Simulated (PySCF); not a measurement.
# What KT2 and PBE0 cost for C5H17N4

C5H17N4 (SMILES C#CC1C[NH2+]C1.N.N.N) has 26 atoms, and is taken here with a charge of +1 and with spin multiplicity 1. An NMR calculation at the PBE0/pcSseg-1 level (238 basis functions) needed 70 s in PySCF, on 1 thread of an Arm Neoverse V2. Every run below took under five minutes.

Neighbour distances: C–N 1.48 to 1.49 Å, C–C 1.20 to 1.54 Å, N–H 1.01 to 1.08 Å, C–H 1.05 to 1.09 Å. No bond of normal length joins C5H8N, NH3, NH3 and NH3, which come within 1.60 Å. NMR calculations, run with PySCF 2.14.0 (with in-house routines). Settings: density fitting. Each one ran with 1 thread of an Arm Neoverse V2.

| Method | Basis | Mean C shielding (ppm) | Mean H shielding (ppm) | HOMO–LUMO gap (eV) | Wall time | Notes |
| --- | --- | --- | --- | --- | --- | --- |
| KT2 | cc-pVDZ (211 functions) | 144.3 | 28.19 | 5.68 | 2.1 min |  |
| PBE0 | pcSseg-1 (238 functions) | 128.5 | 27.88 | 7.85 | 70 s | also field gradients |

No ratio is drawn from the two times, since the runs differ in settings.

Times are wall-clock times, each measured once on a host shared with other jobs, which makes it rough. The results hold for the settings shown, and need not be converged.
